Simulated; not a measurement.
# What PBEsol and HSE06 cost for Sr31MoO32

The system is a supercell of composition Sr31MoO32 with a charge of +4 per cell. A run at the HSE06 level (64 atoms, 1×1×1 shifted k mesh) needed 26 s, on one NVIDIA GB300 GPU and 8 threads of an Arm Neoverse V2. Every run below took under a minute.

Cell: 64 atoms, edges of 10.245 Å, angles of 90°, 16.80 Å³ per atom. Single point with forces, populations and analysis of states, computed with an electronic-structure code. Settings: plane waves to 420 eV with PAW; a 1×1×1 shifted k mesh; no spin polarisation; symmetry off. HSE06 took 26 s on one NVIDIA GB300 GPU and 8 threads of an Arm Neoverse V2. Result: gap 3.24 eV, largest force 0.482 eV/Å.

Starting cell: 64 atoms, edges of 10.245 Å, angles of 90°, 16.80 Å³ per atom. Its atoms' positions may differ from those above. Relaxation of the atoms, computed with an electronic-structure code. Further output: populations. Settings: plane waves to 420 eV with PAW; a 1×1×1 shifted k mesh; no spin polarisation; symmetry off. PBEsol took 9.0 s on one NVIDIA GB300 GPU and 8 threads of an Arm Neoverse V2. Result: gap 2.08 eV.

The HSE06 run was launched with `dft run in.yaml --threads 8 --pin off --max-ram 118750MiB --runs-dir r --events-out ev --progress --plain --backend cuda --devices 0,`.

Times are wall-clock times, each measured once on a host shared with other jobs, which makes it rough. Other jobs may have used the GPU too. The times of the program are those of a development build of December 2026. Gaps lie between the cell's highest filled and lowest empty level on the k mesh. The results hold for the settings shown, and need not be converged.
